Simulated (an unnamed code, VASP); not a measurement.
BaS: results and run times by method

The system is a crystal of composition BaS. A run at the G₀W₀@PBE level (2 atoms, 4×4×4 k mesh) took 35 s in the unnamed code, on one NVIDIA H100 GPU and 2 threads of an AMD EPYC 7R13 (Zen 3).

Cell: 2 atoms, space group F-43m, edges of 4.977 Å, angles of 60°, 43.59 Å³ per atom. Single points, computed with the unnamed code. Settings: no spin polarisation.

Method     Basis                               k mesh  Gap (eV)  Pressure (GPa)  Correlation energy (eV/atom)  Wall time  Hardware                                            Notes
PBE        PAW, 420 eV                         6×6×6   2.75      0.0             –                             3.5 s      2 threads, Arm Neoverse V1                          also forces, stress and bands on a path
PBEsol     PAW, 420 eV                         4×4×4   2.62      −1.2            –                             0.92 s     4 threads, Arm Neoverse N1                          also forces and stress
r²SCAN     PAW, 500 eV                         6×6×6   3.07      0.0             –                             4.4 s      2 threads, Arm Neoverse V1                          also forces, stress and bands on a path
HSE06      PAW, 420 eV                         4×4×4   3.64      −0.2            –                             15 s       4 threads, Arm Neoverse N1                          also forces and stress
PBE0       PAW, 420 eV                         4×4×4   4.34      −0.2            –                             46 s       2 threads, Arm Neoverse V1                          also forces, stress, bands on a path and fields on a grid
RPA@PBE    norm-conserving potentials, 770 eV  4×4×4   –         –               −12.280                       19 min     1 × NVIDIA H100 + 2 threads, AMD EPYC 7R13 (Zen 3)  response to 385 eV, extrapolated
G₀W₀@LDA   PAW, 420 eV                         4×4×4   3.86      –               –                             2.0 min    2 threads, Arm Neoverse V1                          327 empty bands; screening to 140 eV; contour deformation
G₀W₀@PBE   PAW, 420 eV                         4×4×4   4.06      –               –                             35 s       1 × NVIDIA H100 + 2 threads, AMD EPYC 7R13 (Zen 3)  927 empty bands; screening to 260 eV; contour deformation
G₀W₀@PBE0  PAW, 420 eV                         4×4×4   4.73      –               –                             73 s       1 × NVIDIA H100 + 2 threads, AMD EPYC 7R13 (Zen 3)  478 empty bands; screening to 180 eV; contour deformation

No ratio to PBE is drawn for the higher levels, since the runs differ in hardware or settings. From PBEsol to HSE06 the gap goes from 2.62 to 3.64 eV. The 3.86 eV of G₀W₀@LDA is a quasiparticle gap; its starting point has 2.42 eV.

The cell is the same as above. Single points, computed with VASP 6.6.1. Settings: a 4×4×4 k mesh; no spin polarisation.

Method    Basis                         Gap (eV)  Pressure (GPa)  Notes
PBE       PAW (Ba_sv, S), 520 eV        2.76      0.4
r²SCAN    PAW (Ba_sv, S), 520 eV        3.08      0.4
HSE06     PAW (Ba_sv, S), 520 eV        3.65      0.2
G₀W₀@PBE  PAW (Ba_sv_GW, S_GW), 500 eV  3.79      –               149 bands; screening to 80 eV; PRECFOCK = Fast

From PBE to HSE06 the gap goes from 2.76 to 3.65 eV. The 3.79 eV of G₀W₀@PBE is a quasiparticle gap; its starting point has 2.75 eV.

The starting cell is the same as above. Relaxations of cell and atoms, run with the unnamed code. Settings: plane waves to 420 eV with PAW; no spin polarisation. Hardware for each run: 2 threads of an Arm Neoverse V1.

Method  k mesh  Relaxed volume (Å³/atom)  Gap (eV)  Wall time
LDA     6×6×6   40.49                     2.50      4.5 s
HSE06   4×4×4   43.21                     3.66      48 s

No cost ratio is given, since the runs differ in settings.

The starting cell is the same as at the start above. Relaxation of cell and atoms, run with VASP 6.6.1. Settings: plane waves to 600 eV with PAW (Ba_sv, S); a 6×6×6 k mesh; no spin polarisation. r²SCAN result: relaxed volume 44.19 Å³/atom, gap 3.06 eV.

Each step of the r²SCAN (VASP, relaxation) run was launched with:
    mpirun -np 1 vasp_std > vasp.out

Each time is the wall time of a single run on a shared host, where other jobs can slow it. Other jobs may have used the GPU too. The unnamed code was a development build of December 2026, and later builds may differ in speed. Gaps are read on the k mesh, which can miss the band edges. The results hold for the settings shown, and need not be converged.
